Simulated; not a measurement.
# CuH6O3Cl at 3 levels of theory: results, times and hardware

CuH6O3Cl has 11 atoms, and is taken here as neutral and with spin multiplicity 3, which need not be its ground state. A run at the PBE0-D4/def2-TZVP level (211 basis functions) took 11 s, on 4 threads of an Arm Neoverse V2.

Neighbour distances: Cu–Cl 2.20 Å, Cu–O 2.02 to 2.03 Å, O–H 0.98 to 0.99 Å. Single points, computed with an electronic-structure code. Settings: def2-TZVP (211 functions); unrestricted; no search from other starts. Hardware for each run: 4 threads of an Arm Neoverse V2.

| Method | Energy (hartree) | Wall time | Notes |
| --- | --- | --- | --- |
| LDA | −2324.21345 | 2.7 s | started from an earlier run |
| PBE-D4 | −2329.43565 | 4.9 s | started from an earlier run |
| PBE0-D4 | −2329.46362 | 11 s |  |

No ratio to PBE-D4 is drawn for PBE0-D4, since the runs differ in settings.

The PBE0-D4 run was launched with `dft run in.yaml --threads 4 --pin off --events-out ev --progress --plain --max-ram 4787MiB`.

Times are wall-clock times, each measured once on a host shared with other jobs, which makes it rough. The program was a development build of December 2026, and later builds may differ in speed. The results hold for the settings shown, and need not be converged.
